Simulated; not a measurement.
# What LDA and CCSD(T) cost for CH3BOSe

CH3BOSe has 7 atoms, and is taken here as neutral and with spin multiplicity 1. A run at the CCSD(T)/def2-TZVPP level (183 basis functions) finished in 89 s, on 2 threads of an Arm Neoverse V1. Every run below took under five minutes.

Neighbour distances include: C–Se 1.78 Å, B–Se 2.31 Å, C–O 1.30 Å, B–C 1.53 Å. Single points, computed with an electronic-structure code. Each run used 2 threads of an Arm Neoverse V1.

| Method | Basis | Energy (hartree) | Correlation energy (hartree) | HOMO–LUMO gap (eV) | Dipole (D) | Wall time | Notes |
| --- | --- | --- | --- | --- | --- | --- | --- |
| LDA | def2-TZVPP (183 functions) | −2536.96211 | – | 3.34 | – | 1.4 s |  |
| revPBE-D4 | def2-TZVPP (183 functions) | −2541.34302 | – | 3.45 | – | 2.3 s |  |
| B97M-V | def2-TZVPP (183 functions) | −2541.10849 | – | 3.84 | – | 10 s |  |
| r²SCAN-D4 | def2-TZVPP (183 functions) | −2541.47496 | – | 3.79 | 2.65 | 6.0 s | also forces |
| BHLYP-D4 | def2-TZVPP (183 functions) | −2541.47179 | – | 7.34 | – | 3.3 s |  |
| HSE06-D4 | def2-TZVPP (183 functions) | −2541.11275 | – | 4.59 | – | 3.6 s |  |
| PBE0-D4 | def2-TZVPP (183 functions) | −2541.11695 | – | 5.36 | – | 3.3 s |  |
| B2PLYP | def2-TZVPP (183 functions) | −2541.07177 | – | – | – | 6.5 s | 12 frozen orbitals |
| MP2 | def2-QZVPP (350 functions) | −2540.17973 | −1.11165 | – | – | 21 s | 12 frozen orbitals |
| RPA@PBE | def2-TZVPP (183 functions) | −2540.17106 | −1.21275 | – | – | 6.5 s | 12 frozen orbitals |
| CCSD(T) | def2-TZVPP (183 functions) | −2539.83921 | −0.82467 | – | – | 89 s | 12 frozen orbitals |

With matching settings and hardware, B2PLYP/def2-TZVPP took about 4.8 times as long as LDA/def2-TZVPP, RPA@PBE/def2-TZVPP about 4.8 times and CCSD(T)/def2-TZVPP about 66 times. No ratio to LDA/def2-TZVPP is drawn for r²SCAN-D4/def2-TZVPP or MP2/def2-QZVPP, since the runs differ in settings.

The CCSD(T)/def2-TZVPP run was launched with `dft run in.yaml --threads 2 --pin off --events-out ev --progress --plain --max-ram 4352MiB`.

Times are wall-clock times, each measured once on a host shared with other jobs, which makes it rough. The times of the program are those of a development build of December 2026. Unless noted, its times include a search for a lower state from other starts. Results belong to these settings; their convergence is not shown here.
